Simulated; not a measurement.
BI3 at 2 levels of theory: results, times and hardware

The system is a periodic cell of composition BI3. A relaxation of cell and atoms at the r²SCAN+rVV10 level (8 atoms, 4×4×4 k mesh) finished in 48 s, on 4 threads of an AMD EPYC 9R45 (Zen 5). Every run below took under a minute.

Starting cell: 8 atoms, edges of 6.800, 6.800 and 7.142 Å, angles of 90°, 90° and 129.3°, 31.96 Å³ per atom. Relaxation of cell and atoms, run with an electronic-structure code. Settings: plane waves to 500 eV with PAW; a 4×4×4 k mesh; no spin polarisation. r²SCAN+rVV10 took 48 s on 4 threads of an AMD EPYC 9R45 (Zen 5). Result: relaxed volume 32.35 Å³/atom, gap 1.12 eV.

Starting cell: 8 atoms, space group P1, edges of 6.843, 6.831 and 7.033 Å, angles of 90.5°, 90° and 130.1°, 31.46 Å³ per atom. Relaxation of cell and atoms, computed with an electronic-structure code. Settings: plane waves to 420 eV with PAW; a 4×4×4 k mesh; no spin polarisation. PBEsol took 22 s on 4 threads of an AMD EPYC 9R45 (Zen 5). Result: relaxed volume 31.88 Å³/atom, gap 1.09 eV.

The r²SCAN+rVV10 run was launched with:
    dft run input.yaml --threads 4 --pin off --max-ram 4608MiB --backend cpu --events-out ev --progress --plain --runs-dir out

Each time is the wall time of a single run on a shared host, where other jobs can slow it. The times of the program are those of a development build of December 2026. Gaps are read on the k mesh, which can miss the band edges. The results hold for the settings shown, and need not be converged.
